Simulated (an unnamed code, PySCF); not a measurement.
How long does PBE0 take for C11H14O3S?

C11H14O3S (SMILES CC(C)(C(=O)c1ccccc1)S(C)(=O)=O) has 29 atoms, and is taken here as neutral and with spin multiplicity 1.

Neighbour distances include: S–O 1.46 to 1.47 Å, C–S 1.78 to 1.85 Å, C–O 1.21 Å, C–C 1.39 to 1.54 Å. Single points, computed with the unnamed code. Settings: no search from other starts. Each run used 4 threads of an AMD EPYC 7R43 (Zen 3).

Method     Basis                      Energy (hartree)  Correlation energy (hartree)  HOMO–LUMO gap (eV)  Dipole (D)  Wall time  Notes
PBE-D4     def2-TZVP (555 functions)  −1050.79190       –                             3.26                2.48        30 s       started from an earlier run; also forces
r²SCAN-D4  def2-TZVP (555 functions)  −1051.35122       –                             3.69                –           42 s       started from an earlier run
HF         6-31G (167 functions)      −1046.24320       –                             11.32               –           6.5 s
B3LYP-D4   6-31G (167 functions)      −1051.08721       –                             5.13                –           12 s
PBE0-D4    def2-TZVP (555 functions)  −1050.85595       –                             5.62                2.68        70 s       started from an earlier run; also forces
MP2        def2-SVP (284 functions)   −1048.29653       −2.18036                      –                   –           30 s       19 frozen orbitals; started from an earlier run

With matching settings and hardware, B3LYP-D4/6-31G took about 1.8 times as long as HF/6-31G. No ratio to HF/6-31G is drawn for PBE0-D4/def2-TZVP or MP2/def2-SVP, since the runs differ in settings.

Neighbour distances include: S–O 1.46 to 1.47 Å, C–S 1.78 to 1.85 Å, C–O 1.21 Å, C–C 1.39 to 1.54 Å. NMR calculations, run with PySCF 2.14.0 (with in-house routines). Settings: pcSseg-2 (743 functions); density fitting. Each one ran with 2 threads of an Arm Neoverse N1.

Method  Mean C shielding (ppm)  Mean H shielding (ppm)  HOMO–LUMO gap (eV)
KT3     78.2                    27.30                   3.45
PBE0    72.9                    27.09                   5.58

The MP2/def2-SVP run was launched with:
    dft run in.yaml --threads 4 --pin off --events-out ev --progress --plain --max-ram 6963MiB

Each time is the wall time of a single run on a shared host, where other jobs can slow it. The unnamed code was a development build of December 2026, and later builds may differ in speed. Results belong to these settings; their convergence is not shown here.
